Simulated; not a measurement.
# CH3FSZn at 2 levels of theory: results, times and hardware

CH3FSZn has 7 atoms, and is taken here with a charge of +1 and with spin multiplicity 2. A run at the CCSD/aug-cc-pVDZ level (159 basis functions) finished in 4.4 min, on 4 threads of an Arm Neoverse V2.

Neighbour distances: Zn–S 2.14 Å, Zn–F 1.75 Å, C–S 1.82 Å, C–H 1.09 Å. Single point, computed with an electronic-structure code. Settings: aug-cc-pVDZ (159 functions); unrestricted. CCSD (12 frozen orbitals) took 4.4 min on 4 threads of an Arm Neoverse V2. Result: energy −2315.30664 hartree, correlation energy −1.09556 hartree.

Another geometry was used too. Neighbour distances: Zn–S 2.17 Å, Zn–F 1.75 Å, C–S 1.85 Å, C–H 1.11 Å. Single point, run with an electronic-structure code. Settings: def2-TZVPD (201 functions); unrestricted. PBE0 took 30 s on 2 threads of an AMD EPYC (Zen 3). Result: energy −2316.60073 hartree.

The CCSD/aug-cc-pVDZ run was launched with `dft run in.yaml --threads 4 --pin off --events-out ev --progress --plain --max-ram 10444MiB`.

Each time is the wall time of a single run on a host shared with other jobs, which makes it rough. The program was a development build of December 2026, and later builds may differ in speed. Unless noted, its times include a search for a lower state from other starts. The results hold for the settings shown, and need not be converged.
